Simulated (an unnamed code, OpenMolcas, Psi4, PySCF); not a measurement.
# How long does CCSD take for BH3F?

BH3F (SMILES [BH3-]F) has 5 atoms, and is taken here with a charge of −1 and with spin multiplicity 3, which need not be its ground state. A run at the CCSD/def2-TZVPP level (104 basis functions) finished in 2.3 min in Psi4, on 1 thread of an Intel Xeon 6975P-C (Granite Rapids).

Neighbour distances: B–F 1.45 Å, B–H 1.23 Å. Single points, computed with the unnamed code. Settings: STO-3G (13 functions); unrestricted. Each run used 1 thread of an AMD EPYC 7R43 (Zen 3).

| Method | Energy (hartree) | Correlation energy (hartree) | Notes |
| --- | --- | --- | --- |
| PBE | −124.03175 | – |  |
| revPBE | −124.14763 | – |  |
| r²SCAN | −124.13206 | – |  |
| HF | −123.57143 | – |  |
| B3LYP | −124.17998 | – |  |
| PBE0 | −124.05370 | – |  |
| ωB97M-V | −124.14581 | – |  |
| B2PLYP | −123.98572 | – | 2 frozen orbitals |
| MP2 | −123.60834 | −0.03691 | 2 frozen orbitals |
| CCSD(T) | −123.62944 | −0.05801 | 2 frozen orbitals |
| CCSDT | −123.62979 | −0.05836 | 2 frozen orbitals |
| CCSDT(Q) | −123.62978 | −0.05836 | 2 frozen orbitals |
| CCSDTQ | −123.62978 | −0.05835 | 2 frozen orbitals |
| full CI | −123.62976 | – | 2 frozen orbitals |

No ratio to PBE is drawn for the higher levels, because of different settings or searches for a lower state. CCSDTQ lies 0.34 millihartree below CCSD(T).

The geometry is the same as above. Single points, run with PySCF 2.14.0. Settings: STO-6G (13 functions); unrestricted. Each one ran with 1 thread of an Arm Neoverse V1.

| Method | Energy (hartree) | Correlation energy (hartree) | Notes |
| --- | --- | --- | --- |
| r²SCAN | −125.33744 | – |  |
| B3LYP | −125.38412 | – |  |
| B2PLYP | −125.18501 | – | 2 frozen orbitals |
| MP2 | −124.79954 | −0.03715 | 2 frozen orbitals |
| CISD | −124.81887 | −0.05649 | 2 frozen orbitals |

The highest filled level lies above zero in at least one run, where the extra charge is then held only by the finite basis.

The geometry is the same as above. Single points, run with OpenMolcas 26.06. Settings: STO-3G (13 functions); unrestricted. Hardware for each run: 1 thread of an Arm Neoverse V2.

| Method | Energy (hartree) |
| --- | --- |
| PBE | −124.03169 |
| r²SCAN | −124.13206 |
| HF | −123.57143 |
| B3LYP | −124.17998 |

The highest filled level lies above zero in at least one run, where the extra charge is then held only by the finite basis.

The geometry is the same as above. Single points, computed with Psi4 1.11. Settings: def2-TZVPP (104 functions); unrestricted.

| Method | Energy (hartree) | Correlation energy (hartree) | Wall time | Hardware | Notes |
| --- | --- | --- | --- | --- | --- |
| HF | −125.67701 | – | 8.7 s | 1 thread, Intel Xeon 6975P-C (Granite Rapids) | also forces |
| ωB97M-V | −126.29270 | – | 3.2 min | 1 thread, Intel Xeon Platinum 8488C (Sapphire Rapids) |  |
| B2PLYP | −126.26098 | – | 75 s | 1 thread, Intel Xeon Platinum 8488C (Sapphire Rapids) | 2 frozen orbitals; density fitting for correlation |
| MP2 | −126.07678 | −0.39977 | 8.4 s | 1 thread, Intel Xeon 6975P-C (Granite Rapids) | 2 frozen orbitals |
| CCSD | −126.09694 | −0.41993 | 2.3 min | 1 thread, Intel Xeon 6975P-C (Granite Rapids) | 2 frozen orbitals |

On like hardware and at like settings, CCSD took about 16 times as long as MP2. The highest filled level lies above zero in at least one run, where the extra charge is then held only by the finite basis. MP2 gives 95 % of the correlation energy of CCSD. The T1 diagnostic reaches 0.069, so coupled cluster is less dependable here than usual.

The CCSD/def2-TZVPP run was launched with `python calc.py`.

Each time is the wall time of a single run on a host shared with other jobs, which makes it rough. The unnamed code was a development build of December 2026. The results hold for the settings shown, and need not be converged.
